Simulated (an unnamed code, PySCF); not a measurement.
# How long does CCSD(T) take for C2H11NSi3?

C2H11NSi3 has 17 atoms, and is taken here as neutral and with spin multiplicity 1. A run at the CCSD(T)/def2-SVP level (151 basis functions) took 22 s in the unnamed code, on 4 threads of an Arm Neoverse V1.

Neighbour distances include: Si–Si 2.75 Å, Si–N 1.73 Å, Si–C 1.92 Å, Si–H 1.46 to 1.47 Å. NMR calculations, computed with PySCF 2.14.0 (with in-house routines). Settings: density fitting.

| Method | Basis | Mean C shielding (ppm) | Mean H shielding (ppm) | HOMO–LUMO gap (eV) | Notes |
| --- | --- | --- | --- | --- | --- |
| KT2 | cc-pVDZ (151 functions) | 189.9 | 28.41 | 5.10 |  |
| PBE0 | pcSseg-1 (178 functions) | 182.0 | 28.66 | 7.36 | also field gradients |

Another geometry was used too. Neighbour distances include: Si–Si 2.63 Å, Si–N 1.74 Å, Si–C 1.90 to 1.91 Å, Si–H 1.49 to 1.50 Å. Single points, computed with the unnamed code. Each run used 4 threads of an Arm Neoverse V1.

| Method | Basis | Energy (hartree) | Correlation energy (hartree) | Wall time | Notes |
| --- | --- | --- | --- | --- | --- |
| MP2 | def2-TZVPP (373 functions) | −1004.46367 | −0.92756 | 9.6 s | 18 frozen orbitals |
| CCSD(T) | def2-SVP (151 functions) | −1003.91928 | −0.85163 | 22 s | 18 frozen orbitals |

No ratio is drawn from the two times, since the runs differ in settings.

Another geometry was used too. Neighbour distances include: Si–Si 2.75 Å, Si–N 1.73 Å, Si–C 1.91 to 1.92 Å, Si–H 1.46 to 1.47 Å. Single point, run with the unnamed code. Settings: def2-SVP (151 functions); no search from other starts. r²SCAN-D4 took 1.9 s on 4 threads of an Arm Neoverse V1. Result: energy −1005.57068 hartree.

The CCSD(T)/def2-SVP run was launched with `dft run input.yaml --threads 4 --pin off --max-ram 7830MiB --events-out events.jsonl --progress --plain --runs-dir runs`.

Times are wall-clock times, each measured once on a host shared with other jobs, which makes it rough. The times of the unnamed code are those of a development build of December 2026. Unless noted, its times include a search for a lower state from other starts. The results hold for the settings shown, and need not be converged.
